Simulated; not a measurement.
# Timings for Mg2Cl2F2: PBE, PBE0 and more

Mg2Cl2F2 has 6 atoms, and is taken here as neutral and with spin multiplicity 3, which need not be its ground state. A run at the PBE0-D4/def2-TZVP level (200 basis functions) finished in 31 s, on 4 threads of an Arm Neoverse N1.

Neighbour distances: Mg–Cl 2.20 Å, Mg–Mg 2.90 Å, Mg–F 1.91 Å. Single points, run with an electronic-structure code. Settings: def2-TZVP (200 functions); unrestricted; no search from other starts. Each one ran with 4 threads of an Arm Neoverse N1.
- PBE-D4 (started from an earlier run): 16 s; energy −1519.73051 hartree
- r²SCAN-D4 (started from an earlier run): 40 s; energy −1520.34477 hartree
- PBE0-D4: 31 s; energy −1519.81668 hartree

No ratio to PBE-D4 is drawn for r²SCAN-D4 or PBE0-D4, because of different settings or a start from an earlier run.

The PBE0-D4 run was launched with `dft run in.yaml --threads 4 --pin off --events-out ev --progress --plain --max-ram 3916MiB`.

Each time is the wall time of a single run on a shared host, where other jobs can slow it. The program was a development build of December 2026, and later builds may differ in speed. The results hold for the settings shown, and need not be converged.
